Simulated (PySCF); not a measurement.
# C2H3Cl2FK at 2 levels of theory: results, times and hardware

C2H3Cl2FK has 9 atoms, and is taken here with a charge of +1 and with spin multiplicity 1. An NMR calculation at the PBE0/pcSseg-1 level (152 basis functions) finished in 23 s in PySCF, on 1 thread of an Arm Neoverse N1. Every run below took under a minute.

Neighbour distances include: K–Cl 3.16 to 3.20 Å, C–Cl 1.79 Å, C–F 1.35 Å, C–C 1.52 Å. NMR calculation, run with PySCF 2.14.0 (with in-house routines). Settings: pcSseg-1 (152 functions); density fitting. PBE0 took 23 s on 1 thread of an Arm Neoverse N1. Result: mean C shielding 98.6 ppm, mean H shielding 26.10 ppm, HOMO–LUMO gap 8.26 eV.

The geometry is the same as above. Single point, run with PySCF 2.14.0 (with in-house routines). Settings: def2-TZVP (218 functions); density fitting. ωB97X-D3(BJ) took 24 s on 1 thread of an Arm Neoverse N1. Result: energy −1698.18471 hartree, HOMO–LUMO gap 11.94 eV.

Each time is the wall time of a single run on a shared host, where other jobs can slow it. Results belong to these settings; their convergence is not shown here.
